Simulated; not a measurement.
Timings for Cd2ZnO3: PBE, HSE06 and more

The system is a crystal of composition Cd2ZnO3. A run at the HSE06 level (6 atoms, 6×6×6 k mesh) finished in 5.1 min, on 4 threads of an Arm Neoverse V1. Every run below took under ten minutes.

Cell: 6 atoms, space group I-4m2, edges of 7.832 Å, angles of 154.7°, 154.7° and 36.1°, 14.63 Å³ per atom. Single points with forces, stress, bands on a path and fields on a grid, run with an electronic-structure code. Settings: no spin polarisation. Each run used 4 threads of an Arm Neoverse V1.

Method  Basis        k mesh    Gap (eV)  Pressure (GPa)  Largest force (eV/Å)  Wall time
PBE     PAW, 420 eV  10×10×10  none      4.4             0.038                 21 s
r²SCAN  PAW, 500 eV  10×10×10  0.24      0.0             0.001                 42 s
HSE06   PAW, 420 eV  6×6×6     1.26      0.6             0.204                 5.1 min

No ratio to PBE is drawn for r²SCAN or HSE06, since the runs differ in settings.

Starting cell: 6 atoms, space group I-4m2, edges of 7.923 Å, angles of 154.6°, 154.6° and 36.2°, 15.21 Å³ per atom. Relaxation of cell and atoms, run with an electronic-structure code. Further output: fields on a grid. Settings: plane waves to 500 eV with PAW; a 10×10×10 k mesh; no spin polarisation. r²SCAN took 2.8 min on 4 threads of an Arm Neoverse V1. Result: relaxed volume 14.63 Å³/atom, gap 0.24 eV.

The HSE06 run was launched with:
    dft run input.yaml --threads 4 --pin off --max-ram 5529MiB --backend cpu --events-out ev --progress --plain --runs-dir out

Times are wall-clock times, each measured once on a shared host, where other jobs can slow it. The times of the program are those of a development build of December 2026. Gaps are read on the k mesh, which can miss the band edges. Results belong to these settings; their convergence is not shown here.
